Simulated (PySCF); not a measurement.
# Timings for C3H11FSi2: OLYP, PBE0 and more

C3H11FSi2 (SMILES CC(F)C([SiH3])[SiH3]) has 17 atoms, and is taken here as neutral and with spin multiplicity 1. An NMR calculation at the PBE0/pcSseg-1 level (171 basis functions) finished in 18 s in PySCF, on 1 thread of an Intel Xeon 6975P-C (Granite Rapids). Every run below took under a minute.

Neighbour distances include: Si–C 1.90 to 1.91 Å, C–F 1.39 Å, C–C 1.52 Å, Si–H 1.46 to 1.47 Å. NMR calculations, computed with PySCF 2.14.0 (with in-house routines). Settings: density fitting.
- OLYP (6-31G*, 114 functions; also field gradients): 34 s on 1 thread of an Arm Neoverse N1; mean C shielding 151.0 ppm, mean H shielding 29.32 ppm, HOMO–LUMO gap 7.06 eV
- B97-2 (6-311+G(2d,p), 244 functions): 20 s on 1 thread of an Intel Xeon 6975P-C (Granite Rapids); mean C shielding 145.5 ppm, mean H shielding 28.86 ppm, HOMO–LUMO gap 8.32 eV
- PBE0 (pcSseg-1, 171 functions; also field gradients): 18 s on 1 thread of an Intel Xeon 6975P-C (Granite Rapids); mean C shielding 144.1 ppm, mean H shielding 28.63 ppm, HOMO–LUMO gap 9.04 eV

No ratio to OLYP/6-31G* is drawn for B97-2/6-311+G(2d,p) or PBE0/pcSseg-1, since the runs differ in hardware and settings.

Each time is the wall time of a single run on a shared host, where other jobs can slow it. Results belong to these settings; their convergence is not shown here.
